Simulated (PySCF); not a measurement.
# Timings for C4H6GeO2: PBE, PBE0 and more

C4H6GeO2 (SMILES [GeH3][O]c1ccoc1) has 13 atoms, and is taken here as neutral and with spin multiplicity 1. An NMR calculation at the PBE0/pcSseg-1 level (173 basis functions) finished in 29 s in PySCF, on 1 thread of an Arm Neoverse V1. Every run below took under a minute.

Neighbour distances include: Ge–O 1.76 Å, C–O 1.34 to 1.35 Å, C–C 1.36 to 1.42 Å, Ge–H 1.49 to 1.50 Å. NMR calculations, computed with PySCF 2.14.0 (with in-house routines). Settings: density fitting. Each run used 1 thread of an Arm Neoverse V1.

| Method | Basis | Mean C shielding (ppm) | Mean H shielding (ppm) | HOMO–LUMO gap (eV) | Wall time | Notes |
| --- | --- | --- | --- | --- | --- | --- |
| PBE | pcSseg-1 (173 functions) | 49.1 | 25.63 | 4.45 | 35 s | also field gradients and a triplet excitation |
| HSE06 | def2-SVP (146 functions) | 67.9 | 25.96 | 5.69 | 33 s |  |
| PBE0 | pcSseg-1 (173 functions) | 51.0 | 25.73 | 6.44 | 29 s | also field gradients and fields on a grid |

No ratio to PBE/pcSseg-1 is drawn for HSE06/def2-SVP or PBE0/pcSseg-1, since the runs differ in settings.

Each time is the wall time of a single run on a host shared with other jobs, which makes it rough. Results belong to these settings; their convergence is not shown here.
